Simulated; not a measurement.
# How long does CCSDT(Q) take for GaAlN?

GaAlN has 3 atoms, and is taken here as neutral and with spin multiplicity 2. A run at the CCSDT(Q)/cc-pVTZ level (107 basis functions) finished in 43 s, on one NVIDIA H100 GPU and 2 threads of an AMD EPYC 7R13 (Zen 3). Every run below took under a minute.

Neighbour distances: Ga–N 1.78 Å, Al–N 1.71 Å. Single points, computed with an electronic-structure code.

| Method | Basis | Energy (hartree) | Correlation energy (hartree) | Dipole (D) | Wall time | Hardware | Notes |
| --- | --- | --- | --- | --- | --- | --- | --- |
| BLYP | cc-pVTZ (107 functions) | −2222.15609 | – | – | 9.0 s | 1 × NVIDIA H100 + 2 threads, AMD EPYC 7R13 (Zen 3) | unrestricted |
| PBE | cc-pVTZ (107 functions) | −2221.59048 | – | – | 7.0 s | 1 × NVIDIA H100 + 2 threads, AMD EPYC 7R13 (Zen 3) | unrestricted |
| r²SCAN | cc-pVTZ (107 functions) | −2222.00444 | – | 0.79 | 9.0 s | 1 × NVIDIA H100 + 2 threads, AMD EPYC 7R13 (Zen 3) | unrestricted; also forces |
| HF | cc-pVTZ (107 functions) | −2219.65734 | – | – | 24 s | 1 thread, AMD EPYC 7R13 (Zen 3) | unrestricted |
| B3LYP | cc-pVTZ (107 functions) | −2222.14599 | – | – | 7.0 s | 1 × NVIDIA H100 + 2 threads, AMD EPYC 7R13 (Zen 3) | unrestricted |
| PBE0 | cc-pVTZ (107 functions) | −2221.63756 | – | 0.62 | 11 s | 1 × NVIDIA H100 + 2 threads, AMD EPYC 7R13 (Zen 3) | unrestricted; also forces |
| ωB97M-V | cc-pVTZ (107 functions) | −2221.93706 | – | 0.74 | 9.0 s | 1 × NVIDIA H100 + 2 threads, AMD EPYC 7R13 (Zen 3) | unrestricted; also forces |
| B2PLYP | cc-pVTZ (107 functions) | −2221.50949 | – | – | 8.0 s | 1 × NVIDIA H100 + 2 threads, AMD EPYC 7R13 (Zen 3) | 20 frozen orbitals; unrestricted |
| MP2 | def2-SVP (64 functions) | −2219.57136 | −0.36010 | – | 21 s | 1 thread, Arm Neoverse V1 | 15 frozen orbitals; restricted open-shell |
| RPA@PBE | cc-pVTZ (107 functions) | −2220.13367 | −0.53395 | – | 14 s | 1 × NVIDIA H100 + 2 threads, AMD EPYC 7R13 (Zen 3) | 20 frozen orbitals; unrestricted |
| BCCD(T) | cc-pVDZ (59 functions) | −2219.84025 | −0.30188 | – | 26 s | 1 thread, Arm Neoverse V1 | 20 frozen orbitals; restricted open-shell |
| CCSDT | STO-3G (32 functions) | −2193.92972 | −0.21180 | – | 49 s | 1 thread, Arm Neoverse V1 | no frozen orbitals; restricted open-shell |
| CCSDT(Q) | cc-pVTZ (107 functions) | −2219.99669 | −0.35728 | – | 43 s | 1 × NVIDIA H100 + 2 threads, AMD EPYC 7R13 (Zen 3) | 20 frozen orbitals; restricted open-shell |
| full CI | STO-3G (32 functions) | −2193.87726 | – | – | 6.5 s | 1 thread, Arm Neoverse V1 | 20 frozen orbitals; restricted open-shell |

No ratio to PBE/cc-pVTZ is drawn for the higher levels, because of different hardware or settings or searches for a lower state. ⟨S²⟩ of the unrestricted determinant reaches 1.04, against 0.75 for a pure spin state. The T1 diagnostic reaches 0.098, so coupled cluster is less dependable here than usual.

The CCSDT(Q)/cc-pVTZ run was launched with `dft run in.yaml --threads 2 --pin off --events-out ev --progress --plain --max-ram 24576MiB --backend cuda --devices 0, --max-vram 18GiB`.

Times are wall-clock times, each measured once on a shared host, where other jobs can slow it. Other jobs may have used the GPU too. The times of the program are those of a development build of December 2026. Unless noted, its times include a search for a lower state from other starts. Results belong to these settings; their convergence is not shown here.
